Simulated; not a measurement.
# The cost of calculations on ReO4

ReO4 has 5 atoms, and is taken here as neutral and with spin multiplicity 2. A run at the PBE0-D4/def2-TZVPD level (203 basis functions) took 4.5 s, on 4 threads of an AMD EPYC 9R45 (Zen 5), building on an earlier run. Every run below took under ten seconds.

Neighbour distances: Re–O 1.73 Å. Single points, computed with an electronic-structure code. Settings: def2-TZVPD (203 functions); unrestricted; no search from other starts; core potential; started from an earlier run. Each run used 4 threads of an AMD EPYC 9R45 (Zen 5).

| Method | Energy (hartree) | Wall time |
| --- | --- | --- |
| PBE-D4 | −379.17647 | 5.5 s |
| r²SCAN-D4 | −379.30621 | 6.5 s |
| PBE0-D4 | −379.04064 | 4.5 s |

No ratio to PBE-D4 is drawn for r²SCAN-D4 or PBE0-D4, because of a start from an earlier run.

The PBE0-D4 run was launched with `dft run in.yaml --threads 4 --pin off --events-out ev --progress --plain --max-ram 3916MiB`.

Times are wall-clock times, each measured once on a host shared with other jobs, which makes it rough. The program was a development build of December 2026, and later builds may differ in speed. The results hold for the settings shown, and need not be converged.
